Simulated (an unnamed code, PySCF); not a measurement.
# How long does CCSD(T) take for C4H7NOSSi?

C4H7NOSSi (SMILES COc1cnc([SiH3])s1) has 15 atoms, and is taken here as neutral and with spin multiplicity 1. A run at the CCSD(T)/def2-SVP level (155 basis functions) finished in 2.9 min in the unnamed code, on 2 threads of an AMD EPYC (Zen 3).

Neighbour distances include: C–S 1.74 to 1.78 Å, Si–C 1.88 Å, C–O 1.34 to 1.42 Å, C–N 1.31 to 1.37 Å. Single points, computed with the unnamed code. Hardware for each run: 2 threads of an AMD EPYC (Zen 3).

| Method | Basis | Energy (hartree) | Correlation energy (hartree) | Wall time | Notes |
| --- | --- | --- | --- | --- | --- |
| MP2 | def2-TZVPP (368 functions) | −972.78766 | −1.37745 | 75 s | 16 frozen orbitals |
| CCSD(T) | def2-SVP (155 functions) | −972.05183 | −1.21137 | 2.9 min | 16 frozen orbitals |

No ratio is drawn from the two times, since the runs differ in settings.

Another geometry was used too. Neighbour distances include: C–S 1.74 to 1.77 Å, Si–C 1.88 Å, C–O 1.34 to 1.41 Å, C–N 1.28 to 1.35 Å. NMR calculation, computed with PySCF 2.14.0 (with in-house routines). Settings: pcSseg-1 (185 functions); density fitting; PBE0. Result: mean C shielding 57.7 ppm, mean H shielding 26.94 ppm, HOMO–LUMO gap 5.72 eV.

Neighbour distances include: C–S 1.74 to 1.77 Å, Si–C 1.88 Å, C–O 1.34 to 1.41 Å, C–N 1.28 to 1.35 Å. Single point, computed with the unnamed code. Settings: def2-SVP (155 functions); no search from other starts. r²SCAN-D4 took 12 s on 2 threads of an AMD EPYC (Zen 3). Result: energy −973.62631 hartree, HOMO–LUMO gap 4.17 eV.

The CCSD(T)/def2-SVP run was launched with `dft run input.yaml --threads 2 --pin off --max-ram 5220MiB --events-out events.jsonl --progress --plain --runs-dir runs`.

Each time is the wall time of a single run on a host shared with other jobs, which makes it rough. The unnamed code was a development build of December 2026, and later builds may differ in speed. Unless noted, its times include a search for a lower state from other starts. Results belong to these settings; their convergence is not shown here.
